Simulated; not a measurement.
# Ga12O18 at 3 levels of theory: results, times and hardware

The system is a slab of composition Ga12O18. A run at the HSE06 level (30 atoms, 6×6×1 k mesh) took 19 s, on one NVIDIA H100 GPU and 4 threads of an AMD EPYC 7R13 (Zen 3).

Cell: 30 atoms, edges of 5.058, 5.058 and 27.035 Å, angles of 90°, 90° and 120°. Single points, run with an electronic-structure code. Settings: plane waves to 420 eV with PAW (an earlier set); no spin polarisation. Hardware for each run: one NVIDIA H100 GPU and 4 threads of an AMD EPYC 7R13 (Zen 3).

| Method | k mesh | Gap (eV) | Largest force (eV/Å) | Wall time | Notes |
| --- | --- | --- | --- | --- | --- |
| PBE | 9×9×1 | 2.56 | 0.007 | 3.9 s | also forces |
| HSE06 | 6×6×1 | 4.25 | – | 19 s |  |

No cost ratio is given, since the runs differ in settings.

Another structure of this composition, at the start: 30 atoms, edges of 3.038, 5.787 and 29.959 Å, angles of 90°. Relaxation of the atoms, run with an electronic-structure code. Further output: fields on a grid. Settings: plane waves to 500 eV with PAW (an earlier set); a 10×6×1 k mesh; no spin polarisation. r²SCAN+rVV10 took 5.0 min on 4 threads of an Intel Xeon 6975P-C (Granite Rapids). Result: gap 3.00 eV.

The r²SCAN+rVV10 run was launched with `dft run input.yaml --threads 4 --pin off --max-ram 12288MiB --backend cpu --events-out ev --progress --plain --runs-dir out`.

Each time is the wall time of a single run on a host shared with other jobs, which makes it rough. Other jobs may have used the GPU too. The program was a development build of December 2026, and later builds may differ in speed. Gaps lie between the cell's highest filled and lowest empty level on the k mesh. The results hold for the settings shown, and need not be converged.
